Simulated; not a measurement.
# What PBE and CCSD(T) cost for C2H9AlOSi

C2H9AlOSi (SMILES C[O][AlH][CH2][SiH3]) has 14 atoms, and is taken here as neutral and with spin multiplicity 1. A run at the CCSD(T)/def2-TZVPP level (303 basis functions) took 17 min, on 4 threads of an Arm Neoverse V1.

Neighbour distances include: Al–O 1.69 Å, Si–C 1.87 Å, Al–C 1.94 Å, C–O 1.40 Å. Single points, computed with an electronic-structure code. Each one ran with 4 threads of an Arm Neoverse V1.

| Method | Basis | Energy (hartree) | Correlation energy (hartree) | HOMO–LUMO gap (eV) | Dipole (D) | Wall time | Notes |
| --- | --- | --- | --- | --- | --- | --- | --- |
| BLYP-D4 | def2-TZVPP (303 functions) | −688.84972 | – | 5.08 | – | 2.9 s |  |
| PBE-D3(BJ)-ATM | def2-TZVPP (303 functions) | −688.41037 | – | – | – | 2.9 s |  |
| B97M-V | def2-TZVPP (303 functions) | −688.74613 | – | 5.60 | – | 14 s |  |
| r²SCAN-D4 | def2-TZVPP (303 functions) | −688.75451 | – | 5.69 | 1.13 | 7.0 s | also forces |
| HSE06-D4 | def2-TZVPP (303 functions) | −688.45871 | – | 6.42 | – | 5.0 s |  |
| PBE0-D4 | def2-TZVPP (303 functions) | −688.48094 | – | 7.19 | – | 4.3 s |  |
| r²SCAN0-D4 | def2-TZVPP (303 functions) | −688.73004 | – | 7.57 | – | 7.5 s |  |
| B2PLYP | def2-TZVPP (303 functions) | −688.53015 | – | – | – | 8.0 s | 13 frozen orbitals |
| MP2 | def2-QZVPP (581 functions) | −687.69792 | −0.85341 | – | – | 38 s | 13 frozen orbitals |
| RPA@PBE | def2-TZVPP (303 functions) | −688.13873 | −1.38168 | – | – | 9.5 s | 13 frozen orbitals |
| CCSD(T) | def2-TZVPP (303 functions) | −687.70571 | −0.88530 | – | – | 17 min | 13 frozen orbitals |

At the same numerical settings on the same kind of machine, B2PLYP/def2-TZVPP took about 2.8 times as long as PBE-D3(BJ)-ATM/def2-TZVPP, RPA@PBE/def2-TZVPP about 3.3 times and CCSD(T)/def2-TZVPP about 360 times. No ratio to PBE-D3(BJ)-ATM/def2-TZVPP is drawn for r²SCAN-D4/def2-TZVPP or MP2/def2-QZVPP, since the runs differ in settings.

The CCSD(T)/def2-TZVPP run was launched with `dft run in.yaml --threads 4 --pin off --events-out ev --progress --plain --max-ram 10444MiB`.

Times are wall-clock times, each measured once on a shared host, where other jobs can slow it. The times of the program are those of a development build of December 2026. Unless noted, its times include a search for a lower state from other starts. The results hold for the settings shown, and need not be converged.
